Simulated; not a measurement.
# How long does r²SCAN take for C4H8Cl2?

C4H8Cl2 (SMILES CCC(C)(Cl)Cl) has 14 atoms, and is taken here as neutral and with spin multiplicity 1. A run at the r²SCAN-D4/def2-SVP level (132 basis functions) took 3.3 s, on 2 threads of an Arm Neoverse V1.

Neighbour distances: C–Cl 1.79 to 1.80 Å, C–C 1.51 to 1.53 Å, C–H 1.09 Å. Single points, computed with an electronic-structure code. Hardware for each run: 2 threads of an Arm Neoverse V1.
- r²SCAN-D4 (def2-SVP, 132 functions; no search from other starts): 3.3 s; energy −1077.09323 hartree
- HF (STO-3G, 46 functions): 0.28 s; energy −1063.45918 hartree

No ratio is drawn from the two times, since the runs differ in settings.

The r²SCAN-D4/def2-SVP run was launched with `dft run input.yaml --threads 2 --pin off --max-ram 4350MiB --events-out events.jsonl --progress --plain --runs-dir runs`.

Times are wall-clock times, each measured once on a shared host, where other jobs can slow it. The times of the program are those of a development build of December 2026. Unless noted, its times include a search for a lower state from other starts. The results hold for the settings shown, and need not be converged.
